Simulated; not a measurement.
# What PBE and r²SCAN cost for Rb2KSiF7

The system is a periodic cell of composition Rb2KSiF7. A run at the r²SCAN level (22 atoms, 3×3×4 k mesh) took 1.7 min, on 1 thread of an Arm Neoverse V1. Every run below took under five minutes.

Cell: 22 atoms, space group Cmmm, edges of 7.980, 7.980 and 5.815 Å, angles of 90°, 90° and 90.5°, 16.83 Å³ per atom. Single points with forces, stress, populations and field gradients, computed with an electronic-structure code. Settings: a 3×3×4 k mesh; no spin polarisation. Each run used 1 thread of an Arm Neoverse V1.

| Method | Basis | Gap (eV) | Pressure (GPa) | Largest force (eV/Å) | Wall time | Notes |
| --- | --- | --- | --- | --- | --- | --- |
| PBE | PAW, 420 eV | 5.71 | −0.2 | 0.215 | 59 s | also fields on a grid |
| r²SCAN | PAW, 500 eV | 6.48 | −3.4 | 0.669 | 1.7 min |  |

No ratio is drawn from the two times, since the runs differ in settings.

The r²SCAN run was launched with `dft run input.yaml --threads 1 --pin off --max-ram 2560MiB --backend cpu --events-out ev --progress --plain --runs-dir out`.

Times are wall-clock times, each measured once on a shared host, where other jobs can slow it. The program was a development build of December 2026, and later builds may differ in speed. Gaps are read on the k mesh, which can miss the band edges. Results belong to these settings; their convergence is not shown here.
